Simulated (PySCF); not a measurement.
# What PBE and PBE0 cost for C7H12NP

C7H12NP (SMILES C=CCP(C)CCC#N) has 21 atoms, and is taken here as neutral and with spin multiplicity 1. An NMR calculation at the PBE0/pcSseg-1 level (220 basis functions) finished in 41 s in PySCF, on 1 thread of an Arm Neoverse V2. Every run below took under a minute.

Neighbour distances: C–P 1.85 to 1.87 Å, C–N 1.16 Å, C–C 1.34 to 1.53 Å, C–H 1.09 to 1.10 Å. NMR calculations, run with PySCF 2.14.0 (with in-house routines). Settings: pcSseg-1 (220 functions); density fitting. Each run used 1 thread of an Arm Neoverse V2.
- PBE: 49 s; mean C shielding 109.5 ppm, mean H shielding 28.62 ppm, HOMO–LUMO gap 4.70 eV
- PBE0 (continuum solvent, chloroform; also field gradients): 41 s; mean C shielding 113.5 ppm, mean H shielding 28.58 ppm, HOMO–LUMO gap 6.88 eV

No ratio is drawn from the two times, since the runs differ in settings.

Times are wall-clock times, each measured once on a shared host, where other jobs can slow it. Results belong to these settings; their convergence is not shown here.
